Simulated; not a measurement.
# The cost of calculations on CH3Ge

CH3Ge has 5 atoms, and is taken here with a charge of +1 and with spin multiplicity 3, which need not be its ground state. A run at the CCSDT(Q)/cc-pVDZ level (56 basis functions) needed 23 s, on 1 thread of an Intel Xeon 6975P-C (Granite Rapids). Every run below took under a minute.

Neighbour distances: Ge–C 1.98 Å, Ge–H 1.54 Å. Single points, run with an electronic-structure code.

| Method | Basis | Energy (hartree) | Correlation energy (hartree) | Wall time | Hardware | Notes |
| --- | --- | --- | --- | --- | --- | --- |
| LDA | cc-pVDZ (56 functions) | −2112.73153 | – | 2.0 s | 1 thread, Intel Xeon 6975P-C (Granite Rapids) | unrestricted |
| PBE | cc-pVDZ (56 functions) | −2115.92703 | – | 4.2 s | 1 thread, Intel Xeon 6975P-C (Granite Rapids) | unrestricted |
| r²SCAN | cc-pVDZ (56 functions) | −2116.26995 | – | 12 s | 1 thread, Intel Xeon 6975P-C (Granite Rapids) | unrestricted; also forces |
| HF | cc-pVDZ (56 functions) | −2114.45461 | – | 1.4 s | 1 thread, Intel Xeon 6975P-C (Granite Rapids) | unrestricted |
| B3LYP | cc-pVDZ (56 functions) | −2116.35167 | – | 2.1 s | 1 thread, Intel Xeon 6975P-C (Granite Rapids) | unrestricted |
| PBE0 | cc-pVDZ (56 functions) | −2115.98801 | – | 3.7 s | 1 thread, Intel Xeon 6975P-C (Granite Rapids) | unrestricted; also forces |
| ωB97M-V | cc-pVDZ (56 functions) | −2116.15752 | – | 12 s | 1 thread, Intel Xeon 6975P-C (Granite Rapids) | unrestricted; also forces |
| PBE-QIDH | cc-pVDZ (56 functions) | −2115.58324 | – | 3.4 s | 1 thread, Intel Xeon 6975P-C (Granite Rapids) | 15 frozen orbitals; unrestricted |
| MP2 | cc-pVDZ (56 functions) | −2114.59596 | −0.14495 | 0.18 s | 1 thread, Intel Xeon 6975P-C (Granite Rapids) | 15 frozen orbitals; restricted open-shell; no search from other starts; density fitting |
| RPA@PBE | cc-pVDZ (56 functions) | −2114.75590 | −0.34975 | 7.0 s | 1 thread, Intel Xeon 6975P-C (Granite Rapids) | 15 frozen orbitals; unrestricted |
| CCSD(T) | cc-pVDZ (56 functions) | −2114.64590 | −0.19129 | 11 s | 1 thread, Intel Xeon 6975P-C (Granite Rapids) | 15 frozen orbitals; unrestricted; also forces |
| CCSD(T) | cc-pVTZ (115 functions) | −2114.76295 | −0.23011 | 24 s | 1 × NVIDIA H100 + 2 threads, AMD EPYC 7R13 (Zen 3) | 15 frozen orbitals; restricted open-shell; also forces |
| BCCD(T) | cc-pVDZ (56 functions) | −2114.64589 | −0.19128 | 7.0 s | 1 thread, Intel Xeon 6975P-C (Granite Rapids) | 15 frozen orbitals; unrestricted |
| CCSDT(Q) | cc-pVDZ (56 functions) | −2114.64776 | −0.19314 | 23 s | 1 thread, Intel Xeon 6975P-C (Granite Rapids) | 15 frozen orbitals; unrestricted |

No ratio to PBE/cc-pVDZ is drawn for the higher levels, because of different hardware or settings or searches for a lower state. CCSDT(Q)/cc-pVDZ lies 1.86 millihartree below CCSD(T)/cc-pVDZ. A busy host probably lengthened the run of CCSD(T)/cc-pVTZ.

The CCSDT(Q)/cc-pVDZ run was launched with `dft run in.yaml --threads 1 --pin off --events-out ev --progress --plain --max-ram 2393MiB`.

Each time is the wall time of a single run on a host shared with other jobs, which makes it rough. Other jobs may have used the GPU too. The program was a development build of December 2026, and later builds may differ in speed. Unless noted, its times include a search for a lower state from other starts. The results hold for the settings shown, and need not be converged.
